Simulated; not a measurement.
# C4H11Ga: results and run times by method

C4H11Ga has 16 atoms, and is taken here with a charge of +1 and with spin multiplicity 2. A run at the CCSD(T)/def2-SVP level (143 basis functions) needed 1.8 min, on 4 threads of an Arm Neoverse V1, building on an earlier run. Every run below took under five minutes.

Neighbour distances: Ga–C 2.01 Å, C–C 1.53 to 1.54 Å, Ga–H 1.59 Å, C–H 1.11 to 1.12 Å. Single points, run with an electronic-structure code. Settings: unrestricted; no search from other starts. Hardware for each run: 4 threads of an Arm Neoverse V1.

| Method | Basis | Energy (hartree) | Correlation energy (hartree) | Wall time | Notes |
| --- | --- | --- | --- | --- | --- |
| PBE-D4 | def2-TZVP (238 functions) | −2083.09767 | – | 6.0 s | started from an earlier run |
| B97M-V | def2-TZVP (238 functions) | −2083.24407 | – | 22 s | started from an earlier run |
| PBE0-D4 | def2-TZVP (238 functions) | −2083.16365 | – | 11 s |  |
| CCSD(T) | def2-SVP (143 functions) | −2081.30036 | −0.86453 | 1.8 min | 13 frozen orbitals; started from an earlier run |

No ratio to PBE-D4/def2-TZVP is drawn for B97M-V/def2-TZVP, PBE0-D4/def2-TZVP or CCSD(T)/def2-SVP, because of different settings or a start from an earlier run.

The CCSD(T)/def2-SVP run was launched with `dft run in.yaml --threads 4 --pin off --events-out ev --progress --plain --max-ram 4787MiB`.

Each time is the wall time of a single run on a shared host, where other jobs can slow it. The times of the program are those of a development build of December 2026. Results belong to these settings; their convergence is not shown here.
